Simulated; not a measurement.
# Timings for Si2F3: PBE, CCSD(T) and more

Si2F3 has 5 atoms, and is taken here with a charge of −1 and with spin multiplicity 1. A run at the CCSD(T)/def2-TZVPPD level (216 basis functions) finished in 43 s, on 4 threads of an Intel Xeon Platinum 8488C (Sapphire Rapids), building on an earlier run. Every run below took under a minute.

Neighbour distances: Si–Si 2.26 Å, Si–F 1.70 to 1.75 Å. Single points, computed with an electronic-structure code. Settings: no search from other starts. Hardware for each run: 4 threads of an Intel Xeon Platinum 8488C (Sapphire Rapids).

| Method | Basis | Energy (hartree) | Correlation energy (hartree) | HOMO–LUMO gap (eV) | Wall time | Notes |
| --- | --- | --- | --- | --- | --- | --- |
| PBE-D4 | def2-TZVPD (206 functions) | −878.28025 | – | 1.79 | 1.1 s | started from an earlier run |
| r²SCAN-D4 | def2-TZVPD (206 functions) | −878.66607 | – | 2.20 | 1.7 s | started from an earlier run |
| HF | STO-3G (33 functions) | −865.07727 | – | 9.15 | 0.10 s |  |
| B3LYP-D4 | def2-TZVPD (206 functions) | −878.88867 | – | 2.99 | 1.7 s | started from an earlier run |
| PBE0-D4 | def2-TZVPD (206 functions) | −878.31281 | – | 3.36 | 1.6 s | started from an earlier run |
| ωB97M-V | def2-TZVPD (206 functions) | −878.73729 | – | 6.29 | 4.6 s | started from an earlier run; also forces |
| MP2 | def2-TZVPD (206 functions) | −877.45047 | −0.98878 | – | 2.0 s | 13 frozen orbitals; started from an earlier run |
| RPA@PBE | def2-TZVPD (206 functions) | −877.90898 | −1.52451 | – | 2.5 s | 13 frozen orbitals; started from an earlier run |
| CCSD(T) | def2-TZVPPD (216 functions) | −877.50721 | −1.04491 | – | 43 s | 13 frozen orbitals; started from an earlier run |

No ratio to PBE-D4/def2-TZVPD is drawn for the higher levels, because of different settings or a start from an earlier run. The highest filled level lies above zero in at least one run, where the extra charge is then held only by the finite basis.

The CCSD(T)/def2-TZVPPD run was launched with `dft run in.yaml --threads 4 --pin off --events-out ev --progress --plain --max-ram 4787MiB`.

Each time is the wall time of a single run on a host shared with other jobs, which makes it rough. The times of the program are those of a development build of December 2026. Results belong to these settings; their convergence is not shown here.
